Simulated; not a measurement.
# What r²SCAN and CCSD(T) cost for C4H6BNS

C4H6BNS (SMILES NB1C=CC=C1S) has 13 atoms, and is taken here as neutral and with spin multiplicity 1. A run at the CCSD(T)/def2-SVP level (132 basis functions) finished in 11 s, on 2 threads of an Intel Xeon 6975P-C (Granite Rapids). Every run below took under a minute.

Neighbour distances include: C–S 1.75 Å, C–C 1.35 to 1.49 Å, B–N 1.39 Å, B–C 1.57 to 1.60 Å. Single points, computed with an electronic-structure code. Each run used 2 threads of an Intel Xeon 6975P-C (Granite Rapids).

| Method | Basis | Energy (hartree) | Correlation energy (hartree) | Wall time | Notes |
| --- | --- | --- | --- | --- | --- |
| MP2 | def2-TZVPP (312 functions) | −632.84714 | −1.10688 | 11 s | 11 frozen orbitals |
| CCSD(T) | def2-SVP (132 functions) | −632.33411 | −0.99244 | 11 s | 11 frozen orbitals |

No ratio is drawn from the two times, since the runs differ in settings.

Another geometry was used too. Neighbour distances include: C–S 1.76 Å, C–C 1.34 to 1.47 Å, B–N 1.38 Å, B–C 1.57 to 1.59 Å. Single point, run with an electronic-structure code. Settings: def2-SVP (132 functions); no search from other starts. r²SCAN-D4 took 1.6 s on 2 threads of an Intel Xeon 6975P-C (Granite Rapids). Result: energy −633.37623 hartree, HOMO–LUMO gap 2.12 eV.

The CCSD(T)/def2-SVP run was launched with `dft run input.yaml --threads 2 --pin off --max-ram 5220MiB --events-out events.jsonl --progress --plain --runs-dir runs`.

Each time is the wall time of a single run on a shared host, where other jobs can slow it. The times of the program are those of a development build of December 2026. Unless noted, its times include a search for a lower state from other starts. Results belong to these settings; their convergence is not shown here.
